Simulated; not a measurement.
# What PBE and CCSD(T) cost for Li7Sn2

Li7Sn2 has 9 atoms, and is taken here as neutral and with spin multiplicity 2. A run at the CCSD(T)/def2-SVP level (115 basis functions) needed 2.9 min, on 4 threads of an Arm Neoverse N1, building on an earlier run. Every run below took under five minutes.

Neighbour distances: Sn–Sn 3.32 Å, Li–Sn 2.63 to 2.89 Å, Li–Li 2.99 to 3.17 Å. Single points, computed with an electronic-structure code. Settings: unrestricted; no search from other starts; core potential; started from an earlier run. Each run used 4 threads of an Arm Neoverse N1.
- PBE-D4 (def2-TZVP, 198 functions; also forces): 12 s; energy −481.24095 hartree, dipole 1.99 D
- r²SCAN-D4 (def2-TZVP, 198 functions): 28 s; energy −481.52433 hartree
- PBE0-D4 (def2-TZVP, 198 functions): 22 s; energy −481.28185 hartree
- ωB97M-V (def2-TZVP, 198 functions): 63 s; energy −481.22193 hartree
- PBE-QIDH (def2-TZVP, 198 functions; 8 frozen orbitals): 29 s; energy −480.89900 hartree
- CCSD(T) (def2-SVP, 115 functions; 8 frozen orbitals): 2.9 min; energy −479.26031 hartree, correlation energy −0.36131 hartree

No ratio to PBE-D4/def2-TZVP is drawn for the higher levels, since the runs differ in settings. ⟨S²⟩ of the unrestricted determinant reaches 1.01, against 0.75 for a pure spin state.

The CCSD(T)/def2-SVP run was launched with `dft run in.yaml --threads 4 --pin off --events-out ev --progress --plain --max-ram 8704MiB`.

Times are wall-clock times, each measured once on a host shared with other jobs, which makes it rough. The times of the program are those of a development build of December 2026. Results belong to these settings; their convergence is not shown here.
